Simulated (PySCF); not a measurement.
C4H6O2: results and run times by method

C4H6O2 (SMILES O=C1CCOC1) has 12 atoms, and is taken here as neutral and with spin multiplicity 1. An NMR calculation at the B3LYP/pcSseg-2 level (300 basis functions) took 37 s in PySCF, on 1 thread of an Arm Neoverse V1.

Neighbour distances: C–O 1.20 to 1.41 Å, C–C 1.52 Å, C–H 1.10 to 1.11 Å. NMR calculations, run with PySCF 2.14.0 (with in-house routines). Settings: pcSseg-2 (300 functions); density fitting. Each one ran with 1 thread of an Arm Neoverse V1.

Method    Mean C shielding (ppm)  Mean H shielding (ppm)  HOMO–LUMO gap (eV)  Wall time
KT2       82.5                    27.78                   3.93                55 s
KT3       82.4                    27.97                   3.94                56 s
B3LYP     74.6                    28.01                   5.90                37 s
PBE0      80.6                    27.89                   6.39                36 s
mPW1PW91  80.0                    27.95                   6.41                35 s

At the same numerical settings on the same kind of machine, PBE0 took about 0.64 times as long as KT2. A ratio under one can come from fewer iterations or a quieter host.

Times are wall-clock times, each measured once on a shared host, where other jobs can slow it. Results belong to these settings; their convergence is not shown here.
